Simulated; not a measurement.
# Timings for YB63N63: r²SCAN and HSE06

The system is a supercell of composition YB63N63 with a charge of +3 per cell. A run at the HSE06 level (127 atoms, 1×1×1 shifted k mesh) finished in 29 s, on one NVIDIA H100 GPU and 4 threads of an AMD EPYC 7R13 (Zen 3). Every run below took under a minute.

Cell: 127 atoms, edges of 9.953, 9.953 and 12.991 Å, angles of 90°, 90° and 120°, 8.78 Å³ per atom. Single points with forces, computed with an electronic-structure code. Settings: a 1×1×1 shifted k mesh; no spin polarisation. Each one ran with one NVIDIA H100 GPU and 4 threads of an AMD EPYC 7R13 (Zen 3).

| Method | Basis | Gap (eV) | Largest force (eV/Å) | Wall time |
| --- | --- | --- | --- | --- |
| r²SCAN | PAW (an earlier set), 500 eV | 1.93 | 0.334 | 8.5 s |
| HSE06 | PAW (an earlier set), 420 eV | 2.70 | 0.453 | 29 s |

No cost ratio is given, since the runs differ in settings.

Times are wall-clock times, each measured once on a host shared with other jobs, which makes it rough. Other jobs may have used the GPU too. The program was a development build of December 2026, and later builds may differ in speed. Gaps lie between the cell's highest filled and lowest empty level on the k mesh. The 1×1×1 mesh is coarse, and a denser one would cost more. Results belong to these settings; their convergence is not shown here.
